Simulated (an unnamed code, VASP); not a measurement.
# The cost of calculations on BaMgH4

The system is a crystal of composition BaMgH4. A relaxation of cell and atoms at the r²SCAN+rVV10 level (6 atoms, 8×8×8 k mesh) took 76 min in VASP, with 1 MPI rank on an AMD EPYC (Zen 5).

Starting cell: 6 atoms, space group I-4, edges of 4.966 Å, angles of 98.6°, 98.6° and 134.6°, 13.41 Å³ per atom. Relaxation of cell and atoms, run with VASP 6.6.1. Settings: plane waves to 660 eV with PAW (Ba_sv, H, Mg); an 8×8×8 k mesh; no spin polarisation. r²SCAN+rVV10 took 76 min with 1 MPI rank on an AMD EPYC (Zen 5). Result: relaxed volume 14.28 Å³/atom, gap 3.26 eV.

The time of r²SCAN+rVV10 includes a first relaxation with PBE, which took 6.8 min.

Starting cell: 12 atoms, space group P1, edges of 4.914, 4.952 and 9.831 Å, angles of 98.7°, 98.8° and 134°, 13.22 Å³ per atom. Relaxation of cell and atoms, run with the unnamed code. Settings: plane waves to 420 eV with PAW; a 6×6×6 k mesh; no spin polarisation. PBEsol result: relaxed volume 13.40 Å³/atom, gap 2.62 eV.

Each step of the r²SCAN+rVV10 run was launched with `mpirun -np 1 vasp_std > vasp.out`.

Each time is the wall time of a single run on a shared host, where other jobs can slow it. Gaps are read on the k mesh, which can miss the band edges. The results hold for the settings shown, and need not be converged.
